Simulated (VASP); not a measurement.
# How long does r²SCAN take for Li2SnH6O6?

The system is a periodic cell of composition Li2SnH6O6. A run at the r²SCAN level (30 atoms, 4×4×3 k mesh) needed 5.4 min in VASP, on one NVIDIA H100 GPU and 4 MPI ranks on an AMD EPYC 7R13 (Zen 3). Every run below took under ten minutes.

Cell: 30 atoms, space group P2_1/c, edges of 5.231, 5.633 and 10.089 Å, angles of 90°, 114.1° and 90°, 9.05 Å³ per atom. Single points with forces, stress and field gradients, run with VASP 6.6.1. Settings: a 4×4×3 k mesh; no spin polarisation.
- PBE (plane waves to 650 eV with PAW (H, Li_sv, O, Sn_d)): 1.8 min on one NVIDIA H100 GPU and 1 MPI rank on an AMD EPYC 7R13 (Zen 3); gap 3.80 eV, pressure −0.8 GPa, largest force 0.147 eV/Å
- r²SCAN (plane waves to 720 eV with PAW (H, Li_sv, O, Sn_d)): 5.4 min on one NVIDIA H100 GPU and 4 MPI ranks on an AMD EPYC 7R13 (Zen 3); gap 4.40 eV, pressure −4.9 GPa, largest force 0.362 eV/Å

No cost ratio is given, since the runs differ in hardware and settings. The time of r²SCAN includes a first step with PBE, which took 2.3 min. A busy host probably lengthened the run of r²SCAN.

Each step of the r²SCAN run was launched with `mpirun -np 4 vasp_std > vasp.out`.

Times are wall-clock times, each measured once on a host shared with other jobs, which makes it rough. Other jobs may have used the GPU too. Gaps are read on the k mesh, which can miss the band edges. The results hold for the settings shown, and need not be converged.
